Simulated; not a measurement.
# Na2PHO3: results and run times by method

The system is a periodic cell of composition Na2PHO3. A run at the r²SCAN level (28 atoms, 5×3×2 k mesh) finished in 1.7 min, on 1 thread of an Arm Neoverse V1. Every run below took under five minutes.

Cell: 28 atoms, space group P2_1/c, edges of 5.141, 7.076 and 10.856 Å, angles of 90°, 115.8° and 90°, 12.70 Å³ per atom. Single points with forces, stress, populations and field gradients, computed with an electronic-structure code. Settings: a 5×3×2 k mesh; no spin polarisation. Hardware for each run: 1 thread of an Arm Neoverse V1.

| Method | Basis | Gap (eV) | Pressure (GPa) | Largest force (eV/Å) | Wall time |
| --- | --- | --- | --- | --- | --- |
| PBE | PAW, 420 eV | 5.59 | 0.3 | 0.062 | 49 s |
| r²SCAN | PAW, 500 eV | 6.24 | −3.5 | 0.554 | 1.7 min |

No cost ratio is given, since the runs differ in settings.

The r²SCAN run was launched with `dft run input.yaml --threads 1 --pin off --max-ram 2560MiB --backend cpu --events-out ev --progress --plain --runs-dir out`.

Each time is the wall time of a single run on a shared host, where other jobs can slow it. The program was a development build of December 2026, and later builds may differ in speed. Gaps are read on the k mesh, which can miss the band edges. The results hold for the settings shown, and need not be converged.
